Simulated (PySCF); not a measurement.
# C4H7NSi at 2 levels of theory: results, times and hardware

C4H7NSi (SMILES N#C[SiH]1CCC1) has 13 atoms, and is taken here as neutral and with spin multiplicity 1. An NMR calculation at the PBE0/pcSseg-1 level (144 basis functions) finished in 24 s in PySCF, on 1 thread of an Arm Neoverse N1. Every run below took under five minutes.

Neighbour distances include: Si–C 1.87 to 1.91 Å, C–N 1.15 Å, C–C 1.54 Å, Si–H 1.46 Å. NMR calculations, computed with PySCF 2.14.0 (with in-house routines). Settings: density fitting. Each one ran with 1 thread of an Arm Neoverse N1.

| Method | Basis | Mean C shielding (ppm) | Mean H shielding (ppm) | HOMO–LUMO gap (eV) | Wall time | Notes |
| --- | --- | --- | --- | --- | --- | --- |
| HSE06 | ANO-RCC-VDZP (123 functions) | 146.5 | 29.23 | 6.79 | 1.7 min |  |
| PBE0 | pcSseg-1 (144 functions) | 142.3 | 29.24 | 7.64 | 24 s | also field gradients |

No cost ratio is given, since the runs differ in settings.

Each time is the wall time of a single run on a shared host, where other jobs can slow it. The results hold for the settings shown, and need not be converged.
